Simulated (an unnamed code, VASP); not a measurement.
# The cost of calculations on B13N12

The system is a supercell of composition B13N12 with a charge of +1 per cell. A run at the HSE06 level (25 atoms, 1×1×1 shifted k mesh) needed 3.9 s in the unnamed code, on one NVIDIA H100 GPU and 4 threads of an AMD EPYC 7R13 (Zen 3).

Cell: 25 atoms, edges of 5.099, 5.099 and 7.649 Å, angles of 60°, 5.63 Å³ per atom. Single points with forces, populations and analysis of states, computed with the unnamed code. Settings: a 1×1×1 shifted k mesh; no spin polarisation; symmetry off.

| Method | Basis | Gap (eV) | Largest force (eV/Å) | Wall time | Hardware |
| --- | --- | --- | --- | --- | --- |
| r²SCAN | PAW, 500 eV | 2.93 | 0.577 | 3.4 s | 4 threads, AMD EPYC 7R13 (Zen 3) |
| HSE06 | PAW, 420 eV | 3.91 | 0.493 | 3.9 s | 1 × NVIDIA H100 + 4 threads, AMD EPYC 7R13 (Zen 3) |

No cost ratio is given, since the runs differ in hardware and settings. At one k point in this cell, the results of HSE06 may be off.

The cell is the same as above. Single points with forces and stress, computed with VASP 6.6.1. Settings: a 1×1×1 shifted k mesh; no spin polarisation; symmetry off. Each one ran with 1 MPI rank on an Intel Xeon (Emerald Rapids).

| Method | Basis | Largest force (eV/Å) |
| --- | --- | --- |
| PBEsol | PAW (B, N), 520 eV | 0.062 |
| r²SCAN | PAW (B, N), 580 eV | 0.571 |

The HSE06 run was launched with `dft run in.yaml --threads 4 --pin off --max-ram 38950MiB --runs-dir r --events-out ev --progress --plain --backend cuda --devices 0, --max-vram 37GiB`.

Times are wall-clock times, each measured once on a host shared with other jobs, which makes it rough. Other jobs may have used the GPU too. The times of the unnamed code are those of a development build of December 2026. Gaps lie between the cell's highest filled and lowest empty level on the k mesh. The 1×1×1 mesh is coarse, and a denser one would cost more. The results hold for the settings shown, and need not be converged.
